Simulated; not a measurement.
# What PBE and RPA@PBE cost for C21H21BrS

C21H21BrS (SMILES Cc1ccc([S+](c2ccc(C)cc2)c2ccc(C)cc2)cc1.[Br-]) has 44 atoms, and is taken here as neutral and with spin multiplicity 1. A run at the RPA@PBE/def2-SVP level (449 basis functions) finished in 17 s, on one NVIDIA H100 GPU and 2 threads of an AMD EPYC 7R13 (Zen 3), building on an earlier run.

Neighbour distances: C–S 1.80 to 1.86 Å, C–C 1.40 to 1.51 Å, C–H 1.10 to 1.11 Å. No bond of normal length joins C21H21S and Br, which come within 2.43 Å. Single points, run with an electronic-structure code. Settings: no search from other starts; started from an earlier run. Each run used one NVIDIA H100 GPU and 2 threads of an AMD EPYC 7R13 (Zen 3).

| Method | Basis | Energy (hartree) | Correlation energy (hartree) | HOMO–LUMO gap (eV) | Dipole (D) | Wall time | Notes |
| --- | --- | --- | --- | --- | --- | --- | --- |
| PBE-D4 | def2-TZVP (862 functions) | −3783.93934 | – | 2.22 | 9.33 | 8.5 s | density fitting; also forces |
| B97M-V | def2-TZVP (862 functions) | −3784.99044 | – | 2.60 | – | 15 s | density fitting |
| r²SCAN-D4 | def2-TZVP (862 functions) | −3785.00388 | – | 2.55 | 9.77 | 14 s | density fitting; also forces |
| HF | def2-TZVP (862 functions) | −3777.62770 | – | 9.74 | – | 8.5 s | density fitting |
| PBE0-D4 | def2-TZVP (862 functions) | −3784.13126 | – | 4.05 | – | 7.5 s | density fitting |
| r²SCAN0-D4 | def2-TZVP (862 functions) | −3784.90433 | – | 4.26 | – | 12 s | density fitting |
| MP2 | def2-SVP (449 functions) | −3779.48205 | −3.17194 | – | – | 10 s | 35 frozen orbitals |
| RPA@PBE | def2-SVP (449 functions) | −3781.08245 | −4.94909 | – | – | 17 s | 35 frozen orbitals |

No ratio to PBE-D4/def2-TZVP is drawn for the higher levels, because of different settings or a start from an earlier run.

The RPA@PBE/def2-SVP run was launched with `dft run in.yaml --threads 2 --pin off --events-out ev --progress --plain --max-ram 32768MiB --backend cuda --devices 0, --max-vram 18GiB`.

Each time is the wall time of a single run on a shared host, where other jobs can slow it. Other jobs may have used the GPU too. The times of the program are those of a development build of December 2026. The results hold for the settings shown, and need not be converged.
